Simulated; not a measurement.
# How long does r²SCAN take for BSi2NH6F2?

BSi2NH6F2 (SMILES BN[SiH](F)[SiH2]F) has 12 atoms, and is taken here as neutral and with spin multiplicity 1. A run at the r²SCAN-D4/def2-SVP level (122 basis functions) took 1.3 s, on 2 threads of an Intel Xeon 6975P-C (Granite Rapids). Every run below took under ten seconds.

Neighbour distances include: Si–Si 2.29 Å, Si–F 1.61 to 1.62 Å, Si–N 1.74 Å, B–N 1.40 Å. Single points, computed with an electronic-structure code. Each one ran with 2 threads of an Intel Xeon 6975P-C (Granite Rapids).
- r²SCAN-D4 (def2-SVP, 122 functions; no search from other starts): 1.3 s; energy −861.44243 hartree, HOMO–LUMO gap 5.48 eV
- HF (STO-3G, 44 functions): 0.16 s; energy −848.99992 hartree

No ratio is drawn from the two times, since the runs differ in settings.

The r²SCAN-D4/def2-SVP run was launched with `dft run input.yaml --threads 2 --pin off --max-ram 5220MiB --events-out events.jsonl --progress --plain --runs-dir runs`.

Times are wall-clock times, each measured once on a host shared with other jobs, which makes it rough. The times of the program are those of a development build of December 2026. Unless noted, its times include a search for a lower state from other starts. The results hold for the settings shown, and need not be converged.
